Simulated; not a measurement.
Timings for GeSiH2: PBE, CCSDT(Q) and more

GeSiH2 has 4 atoms, and is taken here as neutral and with spin multiplicity 1. A run at the CCSDT(Q)/cc-pVDZ level (55 basis functions) needed 69 s, on 1 thread of an AMD EPYC 7R13 (Zen 3).

Neighbour distances: Ge–Si 2.34 Å, Ge–H 1.58 Å, Si–H 1.51 Å. Single points, run with an electronic-structure code. Settings: unrestricted.

Method    Basis                    Energy (hartree)  Correlation energy (hartree)  Dipole (D)  Wall time  Hardware                                            Notes
PBE       cc-pVDZ (55 functions)   −2367.09969       –                             –           9.0 s      1 thread, AMD EPYC 7R13 (Zen 3)
r²SCAN    cc-pVDZ (55 functions)   −2367.52432       –                             0.12        29 s       1 thread, AMD EPYC 7R13 (Zen 3)                     also forces
HF        cc-pVDZ (55 functions)   −2365.34756       –                             –           5.0 s      1 thread, AMD EPYC 7R13 (Zen 3)
B3LYP     cc-pVDZ (55 functions)   −2367.63197       –                             –           14 s       1 thread, AMD EPYC 7R13 (Zen 3)
PBE0      cc-pVDZ (55 functions)   −2367.17752       –                             0.13        16 s       1 thread, AMD EPYC 7R13 (Zen 3)                     also forces
ωB97M-V   cc-pVDZ (55 functions)   −2367.41486       –                             0.15        58 s       1 thread, AMD EPYC 7R13 (Zen 3)                     also forces
B2PLYP    cc-pVDZ (55 functions)   −2367.01108       –                             –           11 s       1 thread, AMD EPYC 7R13 (Zen 3)                     19 frozen orbitals
RPA@PBE   cc-pVDZ (55 functions)   −2365.63219       −0.33015                      –           13 s       1 thread, AMD EPYC 7R13 (Zen 3)                     19 frozen orbitals
CCSD(T)   cc-pVDZ (55 functions)   −2365.53505       −0.18749                      –           38 s       1 thread, AMD EPYC 7R13 (Zen 3)                     19 frozen orbitals; also forces
CCSD(T)   cc-pVTZ (105 functions)  −2365.65478       −0.22311                      –           45 s       1 × NVIDIA H100 + 2 threads, AMD EPYC 7R13 (Zen 3)  19 frozen orbitals; also forces
CCSDT(Q)  cc-pVDZ (55 functions)   −2365.53988       −0.19232                      –           69 s       1 thread, AMD EPYC 7R13 (Zen 3)                     19 frozen orbitals

No ratio to PBE/cc-pVDZ is drawn for the higher levels, because of different hardware or settings or searches for a lower state. ⟨S²⟩ of the unrestricted determinant reaches 1.31, against 0.00 for a pure spin state. CCSDT(Q)/cc-pVDZ lies 4.83 millihartree below CCSD(T)/cc-pVDZ. The T1 diagnostic reaches 0.100, so coupled cluster is less dependable here than usual.

The CCSDT(Q)/cc-pVDZ run was launched with:
    dft run in.yaml --threads 1 --pin off --events-out ev --progress --plain --max-ram 4096MiB --backend cpu

Times are wall-clock times, each measured once on a shared host, where other jobs can slow it. Other jobs may have used the GPU too. The times of the program are those of a development build of December 2026. Unless noted, its times include a search for a lower state from other starts. Results belong to these settings; their convergence is not shown here.
